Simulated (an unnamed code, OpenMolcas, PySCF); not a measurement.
# What PBE and CCSD(T) cost for BOCl

BOCl (SMILES O=BCl) has 3 atoms, and is taken here as neutral and with spin multiplicity 1. A run at the CCSD(T)/def2-QZVPP level (184 basis functions) took 8.5 s in the unnamed code, on one NVIDIA H100 GPU and 2 threads of an AMD EPYC 7R13 (Zen 3).

Neighbour distances: B–Cl 1.64 Å, B–O 1.19 Å. Single points, computed with the unnamed code. Settings: STO-3G (19 functions). Each run used 1 thread of an Arm Neoverse V1.

| Method | Energy (hartree) | Correlation energy (hartree) | Wall time | Notes |
| --- | --- | --- | --- | --- |
| PBE | −553.66627 | – | 0.83 s |  |
| SVWN5 | −551.64372 | – | 0.54 s |  |
| r²SCAN | −553.93719 | – | 2.0 s |  |
| HF | −552.86273 | – | 0.10 s |  |
| B3LYP | −553.97101 | – | 0.87 s |  |
| HSE06 | −553.73443 | – | 1.0 s |  |
| PBE0 | −553.74627 | – | 0.81 s |  |
| B2PLYP | −553.69299 | – | 1.1 s | 7 frozen orbitals |
| MP2 | −552.99061 | −0.12789 | 0.10 s | 7 frozen orbitals |
| RPA@PBE | −553.05205 | −0.20313 | 1.2 s | 7 frozen orbitals |
| CCSD(T) | −553.00278 | −0.14005 | 0.20 s | 7 frozen orbitals |
| CCSDT | −553.00400 | −0.14127 | 0.34 s | 7 frozen orbitals |
| CCSDT(Q) | −553.00338 | −0.14065 | 0.56 s | 7 frozen orbitals |
| CCSDTQ | −553.00336 | −0.14063 | 9.0 s | 7 frozen orbitals |
| full CI | −553.00341 | – | 0.68 s | 7 frozen orbitals |

At the same numerical settings on the same kind of machine, HSE06 took about 0.52 times as long as r²SCAN, B2PLYP about 0.57 times and RPA@PBE about 0.59 times. A ratio under one can come from fewer iterations or a quieter host. No ratio to r²SCAN is drawn for the other higher levels, because of different settings or a very short run. CCSDTQ lies 0.58 millihartree below CCSD(T).

The geometry is the same as above. Single points, computed with PySCF 2.14.0. Settings: STO-3G (19 functions).

| Method | Energy (hartree) | Correlation energy (hartree) | HOMO–LUMO gap (eV) | Dipole (D) | Notes |
| --- | --- | --- | --- | --- | --- |
| PBE | −553.66627 | – | 9.13 | 0.41 |  |
| r²SCAN | −553.93718 | – | 9.87 | 0.50 |  |
| HF | −552.86273 | – | 20.57 | 0.54 |  |
| B3LYP | −553.97101 | – | 11.33 | 0.44 |  |
| B2PLYP | −553.69299 | – | – | – | 7 frozen orbitals |
| MP2 | −552.99061 | −0.12789 | – | – | 7 frozen orbitals |
| CISD | −552.99024 | −0.12751 | – | – | 7 frozen orbitals |
| CCSD(T) | −553.00278 | −0.14005 | – | – | 7 frozen orbitals |
| CCSDT | −553.00400 | −0.14127 | – | – | 7 frozen orbitals |

CCSDT lies 1.22 millihartree below CCSD(T).

Another geometry was used too. Neighbour distances: B–Cl 1.68 Å, B–O 1.20 Å. The geometry need not be a minimum. Single points, computed with the unnamed code.

| Method | Basis | Energy (hartree) | Correlation energy (hartree) | Wall time | Hardware | Notes |
| --- | --- | --- | --- | --- | --- | --- |
| PBE-D4 | def2-TZVPP (104 functions) | −560.10725 | – | 0.66 s | 4 threads, AMD EPYC |  |
| CCSD(T) | def2-QZVPP (184 functions) | −559.78590 | −0.58715 | 8.5 s | 1 × NVIDIA H100 + 2 threads, AMD EPYC 7R13 (Zen 3) | 7 frozen orbitals |

No ratio is drawn from the two times, since the runs differ in hardware and settings.

Neighbour distances: B–Cl 1.64 Å, B–O 1.19 Å. Single points, run with OpenMolcas 26.06.

| Method | Basis | Energy (hartree) | Correlation energy (hartree) | HOMO–LUMO gap (eV) | Dipole (D) | Notes |
| --- | --- | --- | --- | --- | --- | --- |
| PBE | STO-3G (19 functions) | −553.66627 | – | 9.13 | 0.41 |  |
| r²SCAN | STO-3G (19 functions) | −553.93719 | – | 9.87 | 0.49 |  |
| HF | STO-3G (19 functions) | −552.86273 | – | 20.57 | 0.54 |  |
| PBE0 | STO-3G (19 functions) | −553.74627 | – | 11.94 | 0.42 |  |
| B2PLYP | STO-3G (19 functions) | −553.69299 | – | – | – | 7 frozen orbitals |
| MP2 | STO-3G (19 functions) | −552.99061 | −0.12789 | – | – | 7 frozen orbitals |
| CISD | STO-3G (19 functions) | −552.99024 | −0.12751 | – | – | 7 frozen orbitals |
| CCSD(T) | pcseg-0 (31 functions) | −558.48666 | −0.24391 | – | – | 7 frozen orbitals; RICD fitting |

No ratio to PBE/STO-3G is drawn for the higher levels, because of different hardware or settings or a very short run.

The CCSD(T)/def2-QZVPP run was launched with `dft run in.yaml --threads 2 --pin off --events-out ev --progress --plain --max-ram 32768MiB --backend cuda --devices 0, --max-vram 18GiB`.

Times are wall-clock times, each measured once on a shared host, where other jobs can slow it. Other jobs may have used the GPU too. The unnamed code was a development build of December 2026, and later builds may differ in speed. Unless noted, its times include a search for a lower state from other starts. Results belong to these settings; their convergence is not shown here.
